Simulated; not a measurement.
# How long does r²SCAN take for CH2AlGaSi?

CH2AlGaSi has 6 atoms, and is taken here as neutral and with spin multiplicity 1. A run at the r²SCAN-D4/def2-SVP level (92 basis functions) took 1.9 s, on 2 threads of an Arm Neoverse V1.

Neighbour distances include: Ga–Si 2.70 Å, Ga–Al 2.68 Å, Si–C 1.78 Å, Al–C 1.99 Å. No bond of normal length joins CHAlGaSi and H, which come within 2.07 Å. Single points, computed with an electronic-structure code. Hardware for each run: 2 threads of an Arm Neoverse V1.
- r²SCAN-D4 (def2-SVP, 92 functions; no search from other starts): 1.9 s; energy −2495.44563 hartree
- HF (STO-3G, 43 functions): 1.1 s; energy −2463.76953 hartree

No ratio is drawn from the two times, since the runs differ in settings.

The r²SCAN-D4/def2-SVP run was launched with `dft run input.yaml --threads 2 --pin off --max-ram 4350MiB --events-out events.jsonl --progress --plain --runs-dir runs`.

Each time is the wall time of a single run on a host shared with other jobs, which makes it rough. The times of the program are those of a development build of December 2026. Unless noted, its times include a search for a lower state from other starts. Results belong to these settings; their convergence is not shown here.
